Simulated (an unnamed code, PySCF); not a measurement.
# C4H10BN at 3 levels of theory: results, times and hardware

C4H10BN (SMILES CNBC1CC1) has 16 atoms, and is taken here as neutral and with spin multiplicity 1. A TDDFT calculation at the PBE0/def2-SVPD level (200 basis functions) needed 40 s in PySCF, on 1 thread of an Arm Neoverse N1.

Neighbour distances include: C–N 1.44 Å, B–N 1.38 Å, C–C 1.49 to 1.51 Å, B–C 1.56 Å. TDDFT calculations with polarisability, run with PySCF 2.14.0 (with in-house routines). Settings: density fitting. Each run used 1 thread of an Arm Neoverse N1.
- PW91 (STO-3G, 40 functions; 3 singlets): 5.9 s; lowest singlet excitation 8.30 eV, HOMO–LUMO gap 6.97 eV
- PBE0 (def2-SVPD, 200 functions; 6 singlets and 2 triplets; Tamm–Dancoff; continuum solvent, dimethylsulfoxide): 40 s; lowest singlet excitation 6.88 eV, HOMO–LUMO gap 7.84 eV

No cost ratio is given, since the runs differ in settings.

Another geometry was used too. Neighbour distances include: C–N 1.44 Å, C–C 1.49 to 1.51 Å, B–N 1.38 Å, B–C 1.56 Å. Single point, computed with the unnamed code. Settings: def2-SVP (134 functions); no search from other starts. r²SCAN-D4 result: energy −237.73200 hartree.

The r²SCAN-D4/def2-SVP run was launched with `dft run input.yaml --threads 4 --pin off --max-ram 7830MiB --events-out events.jsonl --progress --plain --runs-dir runs`.

Times are wall-clock times, each measured once on a shared host, where other jobs can slow it. Results belong to these settings; their convergence is not shown here.
